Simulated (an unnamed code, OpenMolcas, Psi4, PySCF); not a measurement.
The cost of calculations on OF

OF has 2 atoms, and is taken here with a charge of −1 and with spin multiplicity 1. A run at the CCSD(T)/aug-cc-pVTZ level (92 basis functions) took 5.7 s in the unnamed code, on 1 thread of an Arm Neoverse V1.

Neighbour distances: O–F 1.33 Å. Single points, run with the unnamed code.

Method    Basis                       Energy (hartree)  Correlation energy (hartree)  HOMO–LUMO gap (eV)  Wall time  Hardware                                       Notes
PBE       aug-cc-pVTZ (92 functions)  −174.84769        –                             2.79                2.1 s      1 thread, Arm Neoverse V1
revPBE    aug-cc-pVTZ (92 functions)  −174.95927        –                             2.64                2.1 s      1 thread, Arm Neoverse V1
r²SCAN    aug-cc-pVTZ (92 functions)  −174.92969        –                             3.68                3.6 s      1 thread, Arm Neoverse V1
HF        aug-cc-pVTZ (92 functions)  −174.21023        –                             11.05               1.3 s      1 thread, Arm Neoverse V1
B3LYP     aug-cc-pVTZ (92 functions)  −175.01462        –                             4.57                2.2 s      1 thread, Arm Neoverse V1
PBE0      aug-cc-pVTZ (92 functions)  −174.83391        –                             5.01                2.1 s      1 thread, Arm Neoverse V1
ωB97M-V   aug-cc-pVTZ (92 functions)  −174.96779        –                             8.19                12 s       1 thread, Arm Neoverse V1
B2PLYP    aug-cc-pVTZ (92 functions)  −174.91521        –                             –                   3.3 s      1 thread, Arm Neoverse V1                      2 frozen orbitals
MP2       aug-cc-pVTZ (92 functions)  −174.72589        −0.51566                      –                   1.5 s      1 thread, Arm Neoverse V1                      2 frozen orbitals
RPA@PBE   aug-cc-pVTZ (92 functions)  −174.96098        −0.77994                      –                   3.6 s      1 thread, Arm Neoverse V1                      2 frozen orbitals
CCSD(T)   aug-cc-pVTZ (92 functions)  −174.74683        −0.53660                      –                   5.7 s      1 thread, Arm Neoverse V1                      2 frozen orbitals
CCSDT     STO-3G (10 functions)       −171.58440        −0.03778                      –                   0.10 s     1 thread, Intel Xeon 6975P-C (Granite Rapids)  2 frozen orbitals
CCSDT(Q)  STO-3G (10 functions)       −171.58440        −0.03778                      –                   0.08 s     1 thread, Intel Xeon 6975P-C (Granite Rapids)  2 frozen orbitals
CCSDTQ    STO-3G (10 functions)       −171.58440        −0.03778                      –                   1.1 s      1 thread, Intel Xeon 6975P-C (Granite Rapids)  2 frozen orbitals
full CI   STO-3G (10 functions)       −171.58440        –                             –                   0.06 s     1 thread, Intel Xeon 6975P-C (Granite Rapids)  2 frozen orbitals

On like hardware and at like settings, B2PLYP/aug-cc-pVTZ took about 1.6 times as long as PBE/aug-cc-pVTZ, MP2/aug-cc-pVTZ about 0.70 times and RPA@PBE/aug-cc-pVTZ about 1.7 times. A ratio under one can come from fewer iterations or a quieter host. No ratio to PBE/aug-cc-pVTZ is drawn for some of the others, since the runs differ in hardware or settings. The highest filled level lies above zero in at least one run, where the extra charge is then held only by the finite basis. MP2/aug-cc-pVTZ gives 96 % of the correlation energy of CCSD(T)/aug-cc-pVTZ.

The geometry is the same as above. Single points, computed with Psi4 1.11. Settings: aug-cc-pVTZ (92 functions). Hardware for each run: 1 thread of an Intel Xeon at 2.5 GHz (Skylake/Cascade Lake).

Method   Energy (hartree)  Correlation energy (hartree)  HOMO–LUMO gap (eV)  Notes
PBE      −174.84769        –                             2.79                also forces
r²SCAN   −174.92969        –                             3.68                also forces
HF       −174.21023        –                             11.05               also forces
HSE06    −174.85055        –                             4.32                also forces
B2PLYP   −174.91520        –                             –                   2 frozen orbitals; density fitting for correlation
MP2      −174.72589        −0.51566                      –                   2 frozen orbitals
MP3      −174.72105        −0.51081                      –                   2 frozen orbitals
CCSD(T)  −174.74683        −0.53660                      –                   2 frozen orbitals

The highest filled level lies above zero in at least one run, where the extra charge is then held only by the finite basis. MP2 gives 96 % of the correlation energy of CCSD(T).

The geometry is the same as above. Single points, run with PySCF 2.14.0. Settings: aug-cc-pVTZ (92 functions). Hardware for each run: 1 thread of an Arm Neoverse V2.

Method   Energy (hartree)  Correlation energy (hartree)  HOMO–LUMO gap (eV)  Notes
PBE      −174.84769        –                             2.79
r²SCAN   −174.92969        –                             3.68
B3LYP    −175.01462        –                             4.57
B2PLYP   −174.91521        –                             –                   2 frozen orbitals
CCSD(T)  −174.74683        −0.53660                      –                   2 frozen orbitals

The highest filled level lies above zero in at least one run, where the extra charge is then held only by the finite basis.

The geometry is the same as above. Single points, run with OpenMolcas 26.06. Settings: aug-cc-pVTZ (92 functions). Each one ran with 1 thread of an Arm Neoverse V2.

Method   Energy (hartree)  Correlation energy (hartree)  HOMO–LUMO gap (eV)  Notes
PBE      −174.84769        –                             2.79
r²SCAN   −174.92969        –                             3.68
HF       −174.21023        –                             11.05
PBE0     −174.83391        –                             5.01
B2PLYP   −174.91521        –                             –                   2 frozen orbitals
MP2      −174.72589        −0.51566                      –                   2 frozen orbitals
CCSD(T)  −174.74683        −0.53660                      –                   2 frozen orbitals

The highest filled level lies above zero in at least one run, where the extra charge is then held only by the finite basis. MP2 gives 96 % of the correlation energy of CCSD(T).

The CCSD(T)/aug-cc-pVTZ (unnamed code) run was launched with:
    dft run job.yaml --threads 1 --pin off --max-ram 3480MiB --events-out events.jsonl --progress --plain --runs-dir runs

Times are wall-clock times, each measured once on a host shared with other jobs, which makes it rough. The times of the unnamed code are those of a development build of December 2026. Unless noted, its times include a search for a lower state from other starts. Results belong to these settings; their convergence is not shown here.
